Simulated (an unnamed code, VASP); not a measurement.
SrCa3Ti4O12: results and run times by method

The system is a periodic cell of composition SrCa3Ti4O12. A run at the HSE06 level (40 atoms, 1×1×1 k mesh) needed 13 min in VASP, with 1 MPI rank on an AMD EPYC 7R13 (Zen 3).

Cell: 40 atoms, edges of 7.656 Å, angles of 90°, 11.22 Å³ per atom. Single points with forces and stress, run with VASP 6.6.1. Settings: plane waves to 520 eV with PAW (Ca_sv, O, Sr_sv, Ti_sv); no spin polarisation.

Method  k mesh         Gap (eV)  Pressure (GPa)  Largest force (eV/Å)  Wall time  Hardware                                         Notes
PBEsol  1×1×1 shifted  2.90      0.7             0.077                 8.0 min    1 MPI rank, Intel Xeon 6975P-C (Granite Rapids)  symmetry off
r²SCAN  1×1×1          2.45      5.2             0.911                 11 min     1 MPI rank, Intel Xeon
HSE06   1×1×1          3.57      2.4             0.880                 13 min     1 MPI rank, AMD EPYC 7R13 (Zen 3)                PRECFOCK = Fast

No ratio to PBEsol is drawn for r²SCAN or HSE06, since the runs differ in hardware and settings. The times of r²SCAN and HSE06 include a first step with PBE, which took 3.0 min and 2.4 min.

The cell is the same as above. Single points with forces, populations and analysis of states, computed with the unnamed code. Settings: a 1×1×1 k mesh; no spin polarisation.

Method  Basis        Gap (eV)  Largest force (eV/Å)
r²SCAN  PAW, 500 eV  2.42      0.943
HSE06   PAW, 420 eV  3.55      0.885

The forces show that the atoms are well away from equilibrium.

Each step of the HSE06 (VASP) run was launched with:
    mpirun -np 1 vasp_gam > vasp.out

Each time is the wall time of a single run on a host shared with other jobs, which makes it rough. The unnamed code was a development build of December 2026. Gaps are read on the k mesh, which can miss the band edges. The 1×1×1 mesh is coarse, and a denser one would cost more. The results hold for the settings shown, and need not be converged.
